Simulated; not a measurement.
# How long does CCSD(T) take for BGeH5O?

BGeH5O has 8 atoms, and is taken here as neutral and with spin multiplicity 1. A run at the CCSD(T)/def2-TZVPP level (180 basis functions) finished in 74 s, on 2 threads of an Arm Neoverse V1.

Neighbour distances include: Ge–O 1.96 Å, B–O 1.48 Å, Ge–H 1.52 to 1.53 Å, O–H 0.96 Å. Single points, run with an electronic-structure code. Settings: def2-TZVPP (180 functions). Each run used 2 threads of an Arm Neoverse V1.
- PBE-D4: 2.7 s; energy −2179.55963 hartree
- r²SCAN-D4: 4.9 s; energy −2179.93237 hartree
- B3LYP-D4: 3.2 s; energy −2180.06740 hartree
- PBE0-D4: 3.1 s; energy −2179.61571 hartree, HOMO–LUMO gap 2.72 eV
- ωB97M-V: 11 s; energy −2179.83015 hartree
- CCSD(T) (11 frozen orbitals): 74 s; energy −2178.40139 hartree, correlation energy −0.66173 hartree

With matching settings and hardware, r²SCAN-D4 took about 1.8 times as long as PBE-D4, ωB97M-V about 3.9 times and CCSD(T) about 27 times.

The CCSD(T) run was launched with `dft run in.yaml --threads 2 --pin off --events-out ev --progress --plain --max-ram 4352MiB`.

Each time is the wall time of a single run on a shared host, where other jobs can slow it. The program was a development build of December 2026, and later builds may differ in speed. Unless noted, its times include a search for a lower state from other starts. Results belong to these settings; their convergence is not shown here.
